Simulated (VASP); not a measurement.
C at 3 levels of theory: results, times and hardware

The system is a periodic cell of composition C. A run at the HSE06 level (7 atoms, 1×1×1 k mesh) took 42 s in VASP, with 1 MPI rank on an Intel Xeon Platinum 8259CL (Cascade Lake). Every run below took under a minute.

Cell: 7 atoms, edges of 3.570 Å, angles of 90°, 6.50 Å³ per atom. Single points with forces and stress, run with VASP 6.6.1. Settings: plane waves to 520 eV with PAW (C); a 1×1×1 k mesh; no spin polarisation.

Method  Gap (eV)  Pressure (GPa)  Largest force (eV/Å)  Wall time  Hardware                                                 Notes
PBE     none      11.9            6.111                 7.3 s      1 MPI rank, Intel Xeon Platinum 8488C (Sapphire Rapids)  also fields on a grid
HSE06   –         −0.3            6.725                 42 s       1 MPI rank, Intel Xeon Platinum 8259CL (Cascade Lake)    also fields on a grid
PBE0    –         −0.7            6.719                 23 s       1 MPI rank, Intel Xeon Platinum 8259CL (Cascade Lake)

No ratio to PBE is drawn for HSE06 or PBE0, since the runs differ in hardware or settings. The forces show that the atoms are well away from equilibrium. The times of HSE06 and PBE0 include a first step with PBE, which took 10 s and 9.6 s.

Each step of the HSE06 run was launched with:
    mpirun -np 1 vasp_gam > vasp.out

Each time is the wall time of a single run on a shared host, where other jobs can slow it. The 1×1×1 mesh is coarse, and a denser one would cost more. Results belong to these settings; their convergence is not shown here.
